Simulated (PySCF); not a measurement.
# What PW91 and PBE0 cost for C4H3F3O3

C4H3F3O3 (SMILES O=C1COC1OC(F)(F)F) has 13 atoms, and is taken here as neutral and with spin multiplicity 1. An NMR calculation at the PBE0/pcSseg-1 level (185 basis functions) took 81 s in PySCF, on 1 thread of an Intel Xeon at 2.5 GHz. Every run below took under five minutes.

Neighbour distances: C–F 1.32 to 1.34 Å, C–O 1.18 to 1.44 Å, C–C 1.51 to 1.54 Å, C–H 1.09 to 1.10 Å. NMR calculations, computed with PySCF 2.14.0 (with in-house routines). Settings: pcSseg-1 (185 functions); density fitting.
- PW91 (also field gradients and a triplet excitation): 39 s on 1 thread of an Arm Neoverse V1; mean C shielding 43.0 ppm, mean H shielding 25.57 ppm, HOMO–LUMO gap 3.87 eV
- PBE0 (also fields on a grid): 81 s on 1 thread of an Intel Xeon at 2.5 GHz; mean C shielding 51.6 ppm, mean H shielding 25.76 ppm, HOMO–LUMO gap 6.59 eV

No cost ratio is given, since the runs differ in hardware and settings.

Each time is the wall time of a single run on a shared host, where other jobs can slow it. The results hold for the settings shown, and need not be converged.
